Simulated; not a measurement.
How long does CCSDT(Q) take for CHBS?

CHBS has 4 atoms, and is taken here with a charge of +1 and with spin multiplicity 2. A run at the CCSDT(Q)/cc-pVDZ level (51 basis functions) finished in 69 s, on 1 thread of an AMD EPYC 7B13 (Zen 3). Every run below took under five minutes.

Neighbour distances: C–S 1.77 Å, B–S 1.83 Å, B–C 1.41 Å, C–H 1.08 Å. Single points, run with an electronic-structure code. Settings: cc-pVDZ (51 functions). Hardware for each run: 1 thread of an AMD EPYC 7B13 (Zen 3).

Method          Energy (hartree)  Correlation energy (hartree)  Wall time  Notes
PBE             −461.05216        –                             2.4 s      unrestricted
r²SCAN          −461.24583        –                             7.0 s      unrestricted
HF              −460.26801        –                             1.7 s      unrestricted
B3LYP           −461.32641        –                             2.9 s      unrestricted
PBE0            −461.08803        –                             3.4 s      unrestricted
ωB97M-V         −461.26160        –                             11 s       unrestricted
PBE-QIDH        −460.95988        –                             6.0 s      7 frozen orbitals; unrestricted
MP2             −460.56771        −0.30459                      2.3 s      7 frozen orbitals; restricted open-shell
RPA@PBE         −460.74769        −0.50556                      4.4 s      7 frozen orbitals; unrestricted
SC-NEVPT2(9,9)  −460.56423        –                             16 s       frozen core; restricted open-shell
CCSD(T)         −460.60621        −0.33820                      14 s       7 frozen orbitals; unrestricted
CCSDT(Q)        −460.60962        −0.34161                      69 s       7 frozen orbitals; unrestricted

No ratio to PBE is drawn for the higher levels, because of different settings or searches for a lower state. ⟨S²⟩ of the unrestricted determinant reaches 1.03, against 0.75 for a pure spin state. CCSDT(Q) lies 3.41 millihartree below CCSD(T). The T1 diagnostic reaches 0.063, so coupled cluster is less dependable here than usual.

The CCSDT(Q) run was launched with:
    dft run in.yaml --threads 1 --pin off --events-out ev --progress --plain --max-ram 2393MiB

Each time is the wall time of a single run on a host shared with other jobs, which makes it rough. The program was a development build of December 2026, and later builds may differ in speed. Unless noted, its times include a search for a lower state from other starts. Results belong to these settings; their convergence is not shown here.
